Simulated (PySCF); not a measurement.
# C7H11F at 2 levels of theory: results, times and hardware

C7H11F (SMILES CC1C=C(F)CCC1) has 19 atoms, and is taken here as neutral and with spin multiplicity 1. An NMR calculation at the PBE0/pcSseg-1 level (191 basis functions) finished in 57 s in PySCF, on 1 thread of an Arm Neoverse N1. Every run below took under a minute.

Neighbour distances: C–F 1.36 Å, C–C 1.32 to 1.53 Å, C–H 1.08 to 1.10 Å. NMR calculations, computed with PySCF 2.14.0 (with in-house routines). Settings: density fitting. Hardware for each run: 1 thread of an Arm Neoverse N1.
- BP86 (6-31G*, 134 functions): 46 s; mean C shielding 134.8 ppm, mean H shielding 30.32 ppm, HOMO–LUMO gap 5.44 eV
- PBE0 (pcSseg-1, 191 functions; also field gradients): 57 s; mean C shielding 124.6 ppm, mean H shielding 29.77 ppm, HOMO–LUMO gap 7.51 eV

No cost ratio is given, since the runs differ in settings.

Each time is the wall time of a single run on a shared host, where other jobs can slow it. The results hold for the settings shown, and need not be converged.
